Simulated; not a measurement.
# What PBE and PBE0 cost for C8H18As2N2Ni

C8H18As2N2Ni has 31 atoms, and is taken here with a charge of −1 and with spin multiplicity 2. A run at the PBE0-D4/def2-SVP level (325 basis functions) needed 63 s, on 4 threads of an Arm Neoverse V1. Every run below took under five minutes.

Neighbour distances include: Ni–As 2.26 Å, C–As 1.95 Å, Ni–C 1.84 Å, C–N 1.18 Å. Single points, run with an electronic-structure code. Settings: def2-SVP (325 functions); unrestricted; no search from other starts. Each one ran with 4 threads of an Arm Neoverse V1.
- PBE-D4 (started from an earlier run): 31 s; energy −6402.84558 hartree
- r²SCAN-D4 (started from an earlier run): 62 s; energy −6404.01697 hartree
- PBE0-D4: 63 s; energy −6402.99782 hartree

No ratio to PBE-D4 is drawn for r²SCAN-D4 or PBE0-D4, because of different settings or a start from an earlier run. The highest filled level lies above zero in at least one run, where the extra charge is then held only by the finite basis.

The PBE0-D4 run was launched with `dft run in.yaml --threads 4 --pin off --events-out ev --progress --plain --max-ram 9574MiB`.

Times are wall-clock times, each measured once on a shared host, where other jobs can slow it. The times of the program are those of a development build of December 2026. Results belong to these settings; their convergence is not shown here.
